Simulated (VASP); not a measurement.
# NbPb3 at 2 levels of theory: results, times and hardware

The system is a crystal of composition NbPb3. A run at the r²SCAN level (4 atoms, 7×7×7 k mesh) finished in 3.9 min in VASP, with 1 MPI rank on an Intel Xeon Platinum 8488C (Sapphire Rapids). Every run below took under five minutes.

Starting cell: 4 atoms, space group Pm-3m, edges of 4.732 Å, angles of 90°, 26.49 Å³ per atom. Relaxation of cell and atoms, run with VASP 6.6.1. Settings: plane waves to 500 eV with PAW (Nb_sv, Pb_d); a 10×10×10 k mesh; no spin polarisation. PBE took 4.5 min with 1 MPI rank on an Intel Xeon. Result: relaxed volume 26.39 Å³/atom, no gap.

Another cell: 4 atoms, space group Pm-3m, edges of 4.712 Å, angles of 90°, 26.16 Å³ per atom. Single point, computed with VASP 6.6.1. Settings: plane waves to 520 eV with PAW (Nb_sv, Pb_d); a 7×7×7 k mesh; no spin polarisation. r²SCAN took 3.9 min with 1 MPI rank on an Intel Xeon Platinum 8488C (Sapphire Rapids). Result: no gap, pressure −1.2 GPa.

The r²SCAN run was launched with `mpirun -np 1 vasp_std > vasp.out`.

Times are wall-clock times, each measured once on a host shared with other jobs, which makes it rough. Results belong to these settings; their convergence is not shown here.
